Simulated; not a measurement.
Timings for CHGeSi: PBE, CCSDT(Q) and more

CHGeSi has 4 atoms, and is taken here with a charge of +1 and with spin multiplicity 1. A run at the CCSDT(Q)/cc-pVDZ level (64 basis functions) finished in 55 s, on 1 thread of an Arm Neoverse N1.

Neighbour distances: Ge–Si 2.29 Å, Ge–C 1.85 Å, Si–H 1.53 Å. Single points, computed with an electronic-structure code. Each run used 1 thread of an Arm Neoverse N1.

Method          Basis                   Energy (hartree)  Correlation energy (hartree)  Wall time  Notes
PBE             cc-pVDZ (64 functions)  −2404.10679       –                             51 s       unrestricted
r²SCAN          cc-pVDZ (64 functions)  −2404.54793       –                             2.8 min    unrestricted
HF              cc-pVDZ (64 functions)  −2402.21231       –                             36 s       unrestricted
B3LYP           cc-pVDZ (64 functions)  −2404.67458       –                             88 s       unrestricted
PBE0            cc-pVDZ (64 functions)  −2404.17224       –                             83 s       unrestricted
ωB97M-V         cc-pVDZ (64 functions)  −2404.45455       –                             3.3 min    unrestricted
B2PLYP          cc-pVDZ (64 functions)  −2404.01896       –                             83 s       20 frozen orbitals; unrestricted
MP2             6-31G (53 functions)    −2401.95469       −0.16431                      1.2 s      20 frozen orbitals; unrestricted; no search from other starts
RPA@PBE         cc-pVDZ (64 functions)  −2402.61916       −0.49610                      67 s       20 frozen orbitals; unrestricted
SC-NEVPT2(8,8)  cc-pVDZ (64 functions)  −2402.43171       –                             48 s       frozen core
CCSD(T)         cc-pVDZ (64 functions)  −2402.48418       −0.32090                      15 s       20 frozen orbitals
CCSDT(Q)        cc-pVDZ (64 functions)  −2402.49168       −0.32839                      55 s       20 frozen orbitals

At the same numerical settings on the same kind of machine, CCSD(T)/cc-pVDZ took about 0.31 times as long as SC-NEVPT2(8,8)/cc-pVDZ, and CCSDT(Q)/cc-pVDZ about 1.2 times. A ratio under one can come from fewer iterations or a quieter host. ⟨S²⟩ of the unrestricted determinant reaches 1.85, against 0.00 for a pure spin state. CCSDT(Q)/cc-pVDZ lies 7.50 millihartree below CCSD(T)/cc-pVDZ. The T1 diagnostic reaches 0.063, so coupled cluster is less dependable here than usual.

The CCSDT(Q)/cc-pVDZ run was launched with:
    dft run in.yaml --threads 1 --pin off --events-out ev --progress --plain --max-ram 2393MiB

Times are wall-clock times, each measured once on a host shared with other jobs, which makes it rough. The times of the program are those of a development build of December 2026. Unless noted, its times include a search for a lower state from other starts. The results hold for the settings shown, and need not be converged.
